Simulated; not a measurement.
# What PBE and CCSD(T) cost for BSiH3F

BSiH3F has 6 atoms, and is taken here as neutral and with spin multiplicity 2. A run at the CCSD(T)/def2-TZVPP level (146 basis functions) finished in 45 s, on 2 threads of an Arm Neoverse V1. Every run below took under a minute.

Neighbour distances: Si–F 1.60 Å, B–Si 1.96 Å, B–H 1.19 to 1.28 Å. Single points, run with an electronic-structure code. Settings: def2-TZVPP (146 functions); unrestricted. Each run used 2 threads of an Arm Neoverse V1.

| Method | Energy (hartree) | Correlation energy (hartree) | Wall time | Notes |
| --- | --- | --- | --- | --- |
| PBE-D4 | −415.74382 | – | 2.0 s |  |
| r²SCAN-D4 | −415.94384 | – | 5.5 s |  |
| B3LYP-D4 | −416.06375 | – | 2.8 s |  |
| PBE0-D4 | −415.77469 | – | 2.9 s |  |
| ωB97M-V | −415.96041 | – | 10 s |  |
| CCSD(T) | −415.35493 | −0.51408 | 45 s | 7 frozen orbitals |

No ratio to PBE-D4 is drawn for the higher levels, because of different settings or searches for a lower state.

The CCSD(T) run was launched with `dft run in.yaml --threads 2 --pin off --events-out ev --progress --plain --max-ram 4352MiB`.

Each time is the wall time of a single run on a host shared with other jobs, which makes it rough. The program was a development build of December 2026, and later builds may differ in speed. Unless noted, its times include a search for a lower state from other starts. Results belong to these settings; their convergence is not shown here.
